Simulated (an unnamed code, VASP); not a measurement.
# How long does r²SCAN take for RbCaH3?

The system is a crystal of composition RbCaH3. A relaxation of cell and atoms at the r²SCAN+rVV10 level (10 atoms, 4×4×4 k mesh) took 22 min in VASP, with 1 MPI rank on an Intel Xeon.

Starting cell: 10 atoms, space group Pm-3m, edges of 6.325 Å, angles of 60°, 17.88 Å³ per atom. Relaxation of cell and atoms, computed with VASP 6.6.1. Settings: plane waves to 550 eV with PAW (Ca_sv, H, Rb_sv); a 4×4×4 k mesh; no spin polarisation. r²SCAN+rVV10 took 22 min with 1 MPI rank on an Intel Xeon. Result: relaxed volume 18.21 Å³/atom, gap 3.71 eV.

The time of r²SCAN+rVV10 includes a first relaxation with PBE, which took 2.7 min.

Starting cell: 10 atoms, space group R3c, edges of 6.457 Å, angles of 58.7°, 18.48 Å³ per atom. Relaxation of cell and atoms, run with the unnamed code. Settings: plane waves to 420 eV with PAW; a 4×4×4 k mesh; no spin polarisation; PBEsol. Result: relaxed volume 17.88 Å³/atom, gap 3.04 eV.

Each step of the r²SCAN+rVV10 run was launched with `mpirun -np 1 vasp_std > vasp.out`.

Each time is the wall time of a single run on a host shared with other jobs, which makes it rough. Gaps are read on the k mesh, which can miss the band edges. Results belong to these settings; their convergence is not shown here.
